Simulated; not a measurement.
# SnSiNH5O at 8 levels of theory: results, times and hardware

SnSiNH5O (SMILES [NH2][SnH]1[O][SiH2]1) has 9 atoms, and is taken here as neutral and with spin multiplicity 1. A run at the CCSD(T)/def2-TZVPP level (224 basis functions) needed 2.5 min, on 4 threads of an Arm Neoverse V1. Every run below took under five minutes.

Neighbour distances include: Sn–Si 2.46 Å, Sn–O 2.19 Å, Sn–N 2.01 Å, Si–O 1.61 Å. Single points, computed with an electronic-structure code. Settings: core potential. Each run used 4 threads of an Arm Neoverse V1.

| Method | Basis | Energy (hartree) | Correlation energy (hartree) | HOMO–LUMO gap (eV) | Dipole (D) | Wall time | Notes |
| --- | --- | --- | --- | --- | --- | --- | --- |
| PBE-D4 | def2-TZVPP (224 functions) | −636.57016 | – | 3.37 | 1.21 | 2.5 s | also forces |
| r²SCAN-D4 | def2-TZVPP (224 functions) | −636.85343 | – | 3.78 | 1.26 | 4.4 s | also forces |
| B3LYP-D4 | def2-TZVPP (224 functions) | −636.97112 | – | 4.79 | 1.43 | 4.3 s | also forces |
| PBE0-D4 | def2-TZVPP (224 functions) | −636.60387 | – | 5.19 | – | 2.8 s |  |
| ωB97X-V | def2-TZVPP (224 functions) | −636.75079 | – | 9.28 | – | 8.0 s |  |
| B2PLYP | def2-TZVPP (224 functions) | −636.44110 | – | – | – | 5.5 s | 11 frozen orbitals |
| MP2 | def2-QZVPP (416 functions) | −635.76342 | −1.16227 | – | – | 18 s | 11 frozen orbitals |
| CCSD(T) | def2-TZVPP (224 functions) | −635.53829 | −0.95549 | – | – | 2.5 min | 11 frozen orbitals |

On like hardware and at like settings, r²SCAN-D4/def2-TZVPP took about 1.8 times as long as PBE-D4/def2-TZVPP, and B3LYP-D4/def2-TZVPP about 1.8 times. No ratio to PBE-D4/def2-TZVPP is drawn for the other higher levels, since the runs differ in settings.

The CCSD(T)/def2-TZVPP run was launched with `dft run in.yaml --threads 4 --pin off --events-out ev --progress --plain --max-ram 10444MiB`.

Each time is the wall time of a single run on a host shared with other jobs, which makes it rough. The program was a development build of December 2026, and later builds may differ in speed. Unless noted, its times include a search for a lower state from other starts. Results belong to these settings; their convergence is not shown here.
